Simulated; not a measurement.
# TlBiO2 at 3 levels of theory: results, times and hardware

The system is a crystal of composition TlBiO2. A run at the HSE06 level (4 atoms, 6×6×4 k mesh) finished in 77 s, on 2 threads of an Intel Xeon Platinum 8488C (Sapphire Rapids). Every run below took under five minutes.

Cell: 4 atoms, space group P4/mmm, edges of 3.690, 3.690 and 5.012 Å, angles of 90°, 17.07 Å³ per atom. Single points with forces and stress, run with an electronic-structure code. Settings: no spin polarisation. Each one ran with 2 threads of an Intel Xeon Platinum 8488C (Sapphire Rapids).

| Method | Basis | k mesh | Gap (eV) | Pressure (GPa) | Wall time | Notes |
| --- | --- | --- | --- | --- | --- | --- |
| PBE | PAW, 420 eV | 8×8×6 | none | 2.9 | 6.9 s | also bands on a path |
| r²SCAN | PAW, 500 eV | 8×8×6 | none | 0.1 | 10 s | also bands on a path |
| HSE06 | PAW, 420 eV | 6×6×4 | none | −1.1 | 77 s |  |

No ratio to PBE is drawn for r²SCAN or HSE06, since the runs differ in settings.

Starting cell: 4 atoms, space group P4/mmm, edges of 3.700, 3.700 and 5.125 Å, angles of 90°, 17.54 Å³ per atom. Relaxation of cell and atoms, computed with an electronic-structure code. Further output: fields on a grid. Settings: plane waves to 500 eV with PAW; a 6×6×4 k mesh; no spin polarisation. r²SCAN took 33 s on 2 threads of an Intel Xeon Platinum 8488C (Sapphire Rapids). Result: relaxed volume 17.07 Å³/atom, no gap.

The HSE06 run was launched with `dft run input.yaml --threads 2 --pin off --max-ram 2211MiB --backend cpu --events-out ev --progress --plain --runs-dir out`.

Each time is the wall time of a single run on a host shared with other jobs, which makes it rough. The times of the program are those of a development build of December 2026. The results hold for the settings shown, and need not be converged.
